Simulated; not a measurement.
# C4H13GeN at 10 levels of theory: results, times and hardware

C4H13GeN has 19 atoms, and is taken here as neutral and with spin multiplicity 1. A run at the CCSD(T)/def2-SVP level (167 basis functions) needed 2.8 min, on 4 threads of an AMD EPYC, building on an earlier run. Every run below took under five minutes.

Neighbour distances include: Ge–N 1.84 Å, C–N 1.47 Å, C–C 1.53 to 1.54 Å, Ge–H 1.54 to 1.55 Å. Single points, run with an electronic-structure code. Settings: no search from other starts. Each run used 4 threads of an AMD EPYC.

| Method | Basis | Energy (hartree) | Correlation energy (hartree) | HOMO–LUMO gap (eV) | Dipole (D) | Wall time | Notes |
| --- | --- | --- | --- | --- | --- | --- | --- |
| PBE | def2-SVP (167 functions) | −2290.96383 | – | – | 0.91 | 8.5 s | also forces |
| revPBE-D4 | def2-TZVP (281 functions) | −2291.89884 | – | 5.02 | – | 14 s | started from an earlier run |
| r²SCAN-D4 | def2-TZVP (281 functions) | −2291.94568 | – | 5.66 | – | 23 s | started from an earlier run |
| HF | STO-3G (56 functions) | −2262.72100 | – | 19.51 | – | 2.0 s |  |
| CAM-B3LYP-D4 | def2-TZVP (281 functions) | −2292.09779 | – | 9.35 | – | 24 s | started from an earlier run |
| PBE0-D4 | def2-TZVP (281 functions) | −2291.57099 | – | 7.10 | – | 26 s | started from an earlier run |
| B2PLYP | def2-TZVP (281 functions) | −2291.50076 | – | – | – | 39 s | 14 frozen orbitals; started from an earlier run |
| MP2 | def2-TZVP (281 functions) | −2290.08736 | −1.15582 | – | – | 24 s | 14 frozen orbitals; started from an earlier run |
| RPA@PBE | def2-TZVP (281 functions) | −2290.75945 | −1.90640 | – | – | 34 s | 14 frozen orbitals; started from an earlier run |
| CCSD(T) | def2-SVP (167 functions) | −2289.53689 | −1.09929 | – | – | 2.8 min | 14 frozen orbitals; started from an earlier run |

No ratio to PBE/def2-SVP is drawn for the higher levels, since the runs differ in settings.

Neighbour distances at the start include: Ge–N 1.80 Å, C–N 1.46 Å, C–C 1.52 to 1.53 Å, Ge–H 1.49 to 1.51 Å. Geometry optimisations, run with an electronic-structure code. Settings: def2-SVP (167 functions); no search from other starts.

| Method | Energy (hartree) | HOMO–LUMO gap (eV) | Dipole (D) | Wall time | Hardware |
| --- | --- | --- | --- | --- | --- |
| r²SCAN-D4 | −2291.45085 | 5.84 | 0.93 | 96 s | 4 threads, AMD EPYC |
| PBE0-D4 | −2291.08014 | 7.38 | 0.88 | 29 s | 4 threads, Arm Neoverse V1 |

No ratio is drawn from the two times, since the runs differ in hardware.

The CCSD(T)/def2-SVP run was launched with `dft run in.yaml --threads 4 --pin off --events-out ev --progress --plain --max-ram 4787MiB`.

Times are wall-clock times, each measured once on a shared host, where other jobs can slow it. The program was a development build of December 2026, and later builds may differ in speed. The results hold for the settings shown, and need not be converged.
